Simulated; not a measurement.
CH2GeP at 2 levels of theory: results, times and hardware

CH2GeP (SMILES [CH]1=[GeH][P]1) has 5 atoms, and is taken here as neutral and with spin multiplicity 2. A run at the r²SCAN-D4/def2-SVP level (74 basis functions) took 2.2 s, on 1 thread of an Intel Xeon 6975P-C (Granite Rapids). Every run below took under ten seconds.

Neighbour distances include: Ge–P 2.59 Å, Ge–C 2.08 Å, C–P 1.63 Å, Ge–H 1.65 Å. Single points, run with an electronic-structure code. Settings: unrestricted. Hardware for each run: 1 thread of an Intel Xeon 6975P-C (Granite Rapids).

Method     Basis                    Energy (hartree)  Wall time  Notes
r²SCAN-D4  def2-SVP (74 functions)  −2457.11132       2.2 s      no search from other starts
HF         STO-3G (34 functions)    −2427.09432       0.74 s

No ratio is drawn from the two times, since the runs differ in settings. ⟨S²⟩ of the unrestricted determinant reaches 1.42, against 0.75 for a pure spin state.

The r²SCAN-D4/def2-SVP run was launched with:
    dft run input.yaml --threads 1 --pin off --max-ram 2610MiB --events-out events.jsonl --progress --plain --runs-dir runs

Each time is the wall time of a single run on a shared host, where other jobs can slow it. The program was a development build of December 2026, and later builds may differ in speed. Unless noted, its times include a search for a lower state from other starts. Results belong to these settings; their convergence is not shown here.
